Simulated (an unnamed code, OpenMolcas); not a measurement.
# SiHOF: results and run times by method

SiHOF has 4 atoms, and is taken here as neutral and with spin multiplicity 1. A run at the CCSD(T)/def2-TZVPP level (118 basis functions) needed 2.8 s in the unnamed code, on 2 threads of an Intel Xeon 6975P-C (Granite Rapids). Every run below took under a minute.

Neighbour distances: Si–F 1.62 Å, Si–O 1.64 Å, O–H 0.96 Å. Single points, run with the unnamed code. Each one ran with 2 threads of an Intel Xeon 6975P-C (Granite Rapids).

| Method | Basis | Energy (hartree) | Correlation energy (hartree) | HOMO–LUMO gap (eV) | Wall time | Notes |
| --- | --- | --- | --- | --- | --- | --- |
| LDA | def2-TZVPP (118 functions) | −463.01101 | – | – | 0.35 s |  |
| PBE-D4 | def2-TZVPP (118 functions) | −465.01616 | – | – | 0.50 s |  |
| B97M-V | def2-TZVPP (118 functions) | −465.19947 | – | – | 1.5 s |  |
| r²SCAN-D4 | def2-TZVPP (118 functions) | −465.22793 | – | – | 0.95 s |  |
| B3LYP-D4 | def2-TZVPP (118 functions) | −465.36072 | – | – | 0.65 s |  |
| PBE0-D4 | def2-TZVPP (118 functions) | −465.03668 | – | 6.19 | 0.60 s |  |
| ωB97M-V | def2-TZVPP (118 functions) | −465.27932 | – | – | 1.4 s |  |
| B2PLYP | def2-TZVPP (118 functions) | −465.12090 | – | – | 0.95 s | 7 frozen orbitals |
| MP2 | def2-QZVPP (214 functions) | −464.65496 | −0.64271 | – | 2.8 s | 7 frozen orbitals |
| RPA@PBE | def2-TZVPP (118 functions) | −464.86458 | −0.90989 | – | 0.95 s | 7 frozen orbitals |
| CCSD(T) | def2-TZVPP (118 functions) | −464.61588 | −0.62147 | – | 2.8 s | 7 frozen orbitals |

With matching settings and hardware, ωB97M-V/def2-TZVPP took about as long as B97M-V/def2-TZVPP, and CCSD(T)/def2-TZVPP about 1.9 times as long. No ratio to B97M-V/def2-TZVPP is drawn for the other higher levels, because of different settings or a very short run.

Another geometry was used too. Neighbour distances: Si–F 1.65 Å, Si–O 1.61 Å, O–H 0.96 Å. Single points, computed with OpenMolcas 26.06.

| Method | Basis | Energy (hartree) | Correlation energy (hartree) | HOMO–LUMO gap (eV) | Dipole (D) | Notes |
| --- | --- | --- | --- | --- | --- | --- |
| PBE | STO-3G (20 functions) | −458.96120 | – | 4.69 | 1.23 |  |
| r²SCAN | STO-3G (20 functions) | −459.22650 | – | 5.11 | 1.10 |  |
| HF | STO-3G (20 functions) | −458.06538 | – | 14.23 | 0.27 |  |
| B3LYP | STO-3G (20 functions) | −459.28506 | – | 6.60 | 0.98 |  |
| B2PLYP | STO-3G (20 functions) | −458.95118 | – | – | – | 7 frozen orbitals |
| MP2 | STO-3G (20 functions) | −458.15355 | −0.08816 | – | – | 7 frozen orbitals |
| CISD | STO-3G (20 functions) | −458.16735 | −0.10197 | – | – | 7 frozen orbitals |
| CCSD | def2-SVPD (78 functions) | −464.16513 | −0.49219 | – | – | 7 frozen orbitals |

The CCSD(T)/def2-TZVPP run was launched with `dft run in.yaml --threads 2 --pin off --events-out ev --progress --plain --max-ram 4352MiB`.

Each time is the wall time of a single run on a host shared with other jobs, which makes it rough. The times of the unnamed code are those of a development build of December 2026. Unless noted, its times include a search for a lower state from other starts. Results belong to these settings; their convergence is not shown here.
